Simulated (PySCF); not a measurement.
# C5H7N at 3 levels of theory: results, times and hardware

C5H7N (SMILES NCC=C1C=C1) has 13 atoms, and is taken here as neutral and with spin multiplicity 1. An NMR calculation at the PBE0/pcSseg-1 level (137 basis functions) finished in 8.1 s in PySCF, on 1 thread of an AMD EPYC 9R45 (Zen 5).

Neighbour distances: C–N 1.46 Å, C–C 1.31 to 1.51 Å, N–H 1.02 Å, C–H 1.06 to 1.10 Å. NMR calculations, run with PySCF 2.14.0 (with in-house routines). Settings: density fitting. Each one ran with 1 thread of an AMD EPYC 9R45 (Zen 5).
- KT3 (pcSseg-1, 137 functions): 8.6 s; mean C shielding 84.2 ppm, mean H shielding 27.73 ppm, HOMO–LUMO gap 3.07 eV
- LC-ωPBE (pcJ-1, 232 functions): 18 s; mean C shielding 79.2 ppm, mean H shielding 27.75 ppm, HOMO–LUMO gap 10.28 eV
- PBE0 (pcSseg-1, 137 functions; also field gradients and fields on a grid): 8.1 s; mean C shielding 78.9 ppm, mean H shielding 27.61 ppm, HOMO–LUMO gap 5.20 eV

No ratio to KT3/pcSseg-1 is drawn for LC-ωPBE/pcJ-1 or PBE0/pcSseg-1, since the runs differ in settings.

Each time is the wall time of a single run on a host shared with other jobs, which makes it rough. The results hold for the settings shown, and need not be converged.
